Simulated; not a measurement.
# C2H4BrFSi at 11 levels of theory: results, times and hardware

C2H4BrFSi (SMILES C=C[SiH](F)Br) has 9 atoms, and is taken here as neutral and with spin multiplicity 1. A run at the CCSD(T)/def2-TZVPP level (239 basis functions) finished in 7.5 s, on one NVIDIA H100 GPU and 2 threads of an AMD EPYC 7R13 (Zen 3). Every run below took under a minute.

Neighbour distances include: Si–Br 2.21 Å, Si–F 1.59 Å, Si–C 1.84 Å, C–C 1.33 Å. Single points, run with an electronic-structure code.

| Method | Basis | Energy (hartree) | Correlation energy (hartree) | HOMO–LUMO gap (eV) | Dipole (D) | Wall time | Hardware | Notes |
| --- | --- | --- | --- | --- | --- | --- | --- | --- |
| LDA | def2-TZVPP (239 functions) | −3036.19960 | – | 4.95 | – | 2.6 s | 2 threads, AMD EPYC 7R13 (Zen 3) |  |
| BLYP-D4 | def2-TZVPP (239 functions) | −3042.28576 | – | 5.04 | – | 3.9 s | 2 threads, AMD EPYC 7R13 (Zen 3) |  |
| B97M-V | def2-TZVPP (239 functions) | −3041.72380 | – | 5.66 | – | 15 s | 2 threads, AMD EPYC 7R13 (Zen 3) |  |
| r²SCAN-D4 | def2-TZVPP (239 functions) | −3042.16532 | – | 5.55 | 2.35 | 8.5 s | 2 threads, AMD EPYC 7R13 (Zen 3) | also forces |
| HSE06-D4 | def2-TZVPP (239 functions) | −3041.67487 | – | 6.48 | – | 7.5 s | 2 threads, AMD EPYC 7R13 (Zen 3) |  |
| PBE0-D4 | def2-TZVPP (239 functions) | −3041.68601 | – | 7.26 | – | 6.5 s | 2 threads, AMD EPYC 7R13 (Zen 3) |  |
| r²SCAN0-D4 | def2-TZVPP (239 functions) | −3042.14023 | – | 7.56 | – | 10 s | 2 threads, AMD EPYC 7R13 (Zen 3) |  |
| B2PLYP | def2-TZVPP (239 functions) | −3041.66770 | – | – | – | 10 s | 2 threads, AMD EPYC 7R13 (Zen 3) | 17 frozen orbitals |
| MP2 | def2-QZVPP (450 functions) | −3040.44714 | −1.33347 | – | – | 6.5 s | 1 × NVIDIA H100 + 2 threads, AMD EPYC 7R13 (Zen 3) | 17 frozen orbitals |
| RPA@PBE | def2-TZVPP (239 functions) | −3040.49933 | −1.51575 | – | – | 9.0 s | 2 threads, AMD EPYC 7R13 (Zen 3) | 17 frozen orbitals |
| CCSD(T) | def2-TZVPP (239 functions) | −3040.07596 | −1.02921 | – | – | 7.5 s | 1 × NVIDIA H100 + 2 threads, AMD EPYC 7R13 (Zen 3) | 17 frozen orbitals |

At the same numerical settings on the same kind of machine, PBE0-D4/def2-TZVPP took about 0.45 times as long as B97M-V/def2-TZVPP, B2PLYP/def2-TZVPP about 0.69 times and RPA@PBE/def2-TZVPP about 0.62 times. A ratio under one can come from fewer iterations or a quieter host. No ratio to B97M-V/def2-TZVPP is drawn for MP2/def2-QZVPP or CCSD(T)/def2-TZVPP, since the runs differ in hardware or settings.

The CCSD(T)/def2-TZVPP run was launched with `dft run in.yaml --threads 2 --pin off --events-out ev --progress --plain --max-ram 32768MiB --backend cuda --devices 0, --max-vram 18GiB`.

Times are wall-clock times, each measured once on a shared host, where other jobs can slow it. Other jobs may have used the GPU too. The program was a development build of December 2026, and later builds may differ in speed. Unless noted, its times include a search for a lower state from other starts. Results belong to these settings; their convergence is not shown here.
